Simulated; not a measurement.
# What PBE and HSE06 cost for Si47AsO96

The system is a supercell of composition Si47AsO96 with a charge of −1 per cell. A run at the HSE06 level (144 atoms, 1×1×1 k mesh) needed 6.3 min, on 8 threads of an Intel Xeon Platinum 8259CL (Cascade Lake), building on an earlier run.

Cell: 144 atoms, edges of 11.362, 14.372 and 14.189 Å, angles of 90°, 90° and 108.4°, 15.27 Å³ per atom. Single points with forces, computed with an electronic-structure code. Settings: no spin polarisation. Each run used 8 threads of an Intel Xeon Platinum 8259CL (Cascade Lake).
- PBE (plane waves to 420 eV with PAW (an earlier set); 2×2×2 shifted mesh; started from an earlier run; also populations and analysis of states): 3.1 min; gap 3.41 eV, largest force 0.017 eV/Å
- r²SCAN (plane waves to 500 eV with PAW (an earlier set); 1×1×1 mesh): 52 s; gap 3.60 eV, largest force 0.630 eV/Å
- HSE06 (plane waves to 420 eV with PAW (an earlier set); 1×1×1 mesh; started from an earlier run; also populations and analysis of states): 6.3 min; gap 4.46 eV, largest force 0.855 eV/Å

No ratio to PBE is drawn for r²SCAN or HSE06, since the runs differ in settings.

The HSE06 run was launched with `dft run input.yaml --threads 8 --pin off --max-ram 19783MiB --backend cpu --events-out ev --progress --plain --runs-dir out`.

Each time is the wall time of a single run on a shared host, where other jobs can slow it. The program was a development build of December 2026, and later builds may differ in speed. Gaps lie between the cell's highest filled and lowest empty level on the k mesh. The results hold for the settings shown, and need not be converged.
